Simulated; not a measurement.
The cost of calculations on Ge5H3

Ge5H3 has 8 atoms, and is taken here with a charge of −1 and with spin multiplicity 3, which need not be its ground state. A run at the PBE0-D4/def2-SVP level (175 basis functions) needed 20 s, on 4 threads of an Intel Xeon at 2.5 GHz. Every run below took under a minute.

Neighbour distances: Ge–Ge 2.43 to 2.90 Å, Ge–H 1.57 to 1.78 Å. Single points, computed with an electronic-structure code. Settings: def2-SVP (175 functions); unrestricted; no search from other starts. Each run used 4 threads of an Intel Xeon at 2.5 GHz.

Method   Energy (hartree)  Wall time  Notes
PBE-D4   −10384.05031      7.5 s      started from an earlier run
HF       −10377.25755      19 s       started from an earlier run
PBE0-D4  −10384.30290      20 s

No ratio to PBE-D4 is drawn for PBE0-D4, since the runs differ in settings. The highest filled level lies above zero in at least one run, where the extra charge is then held only by the finite basis.

The PBE0-D4 run was launched with:
    dft run in.yaml --threads 4 --pin off --events-out ev --progress --plain --max-ram 4787MiB

Times are wall-clock times, each measured once on a shared host, where other jobs can slow it. The program was a development build of December 2026, and later builds may differ in speed. Results belong to these settings; their convergence is not shown here.
